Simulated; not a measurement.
# Timings for C2H4OZn: PBE, r²SCAN and more

C2H4OZn (SMILES C[CH]1[O][Zn]1) has 8 atoms, and is taken here as neutral and with spin multiplicity 1. A geometry optimisation at the r²SCAN-D4/def2-SVP level (93 basis functions) took 63 s, on 2 threads of an AMD EPYC 9R14 (Zen 4). Every run below took under five minutes.

Neighbour distances at the start include: Zn–O 0.98 Å, Zn–C 2.29 Å, C–O 1.38 Å, C–C 1.49 Å. Geometry optimisations, computed with an electronic-structure code. Settings: def2-SVP (93 functions).

| Method | Energy (hartree) | Dipole (D) | Wall time | Hardware |
| --- | --- | --- | --- | --- |
| PBE-D4 | −1932.39115 | 3.25 | 30 s | 4 threads, Arm Neoverse V1 |
| r²SCAN-D4 | −1932.73400 | 3.74 | 63 s | 2 threads, AMD EPYC 9R14 (Zen 4) |
| HF | −1930.36281 | 3.01 | 58 s | 1 thread, Arm Neoverse V1 |

No ratio to PBE-D4 is drawn for r²SCAN-D4, since the runs differ in hardware and settings.

The r²SCAN-D4 run was launched with `dft run input.yaml --threads 2 --pin off --max-ram 3072MiB --backend cpu --events-out ev --progress --plain --runs-dir out`.

Each time is the wall time of a single run on a shared host, where other jobs can slow it. The program was a development build of December 2026, and later builds may differ in speed. Unless noted, its times include a search for a lower state from other starts. Results belong to these settings; their convergence is not shown here.
